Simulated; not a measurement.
What HF and r²SCAN cost for CH2S2

CH2S2 (SMILES C=S=S) has 5 atoms, and is taken here as neutral and with spin multiplicity 1. A run at the r²SCAN-D4/def2-SVP level (60 basis functions) took 0.91 s, on 2 threads of an Arm Neoverse V1. Every run below took under ten seconds.

Neighbour distances: S–S 1.93 Å, C–S 1.64 Å, C–H 1.07 Å. Single points, computed with an electronic-structure code. Each run used 2 threads of an Arm Neoverse V1.

Method     Basis                    Energy (hartree)  Wall time  Notes
r²SCAN-D4  def2-SVP (60 functions)  −835.28916        0.91 s     no search from other starts
HF         STO-3G (25 functions)    −824.77279        0.08 s

No ratio is drawn from the two times, since the runs differ in settings.

The r²SCAN-D4/def2-SVP run was launched with:
    dft run input.yaml --threads 2 --pin off --max-ram 4350MiB --events-out events.jsonl --progress --plain --runs-dir runs

Times are wall-clock times, each measured once on a host shared with other jobs, which makes it rough. The times of the program are those of a development build of December 2026. Unless noted, its times include a search for a lower state from other starts. The results hold for the settings shown, and need not be converged.
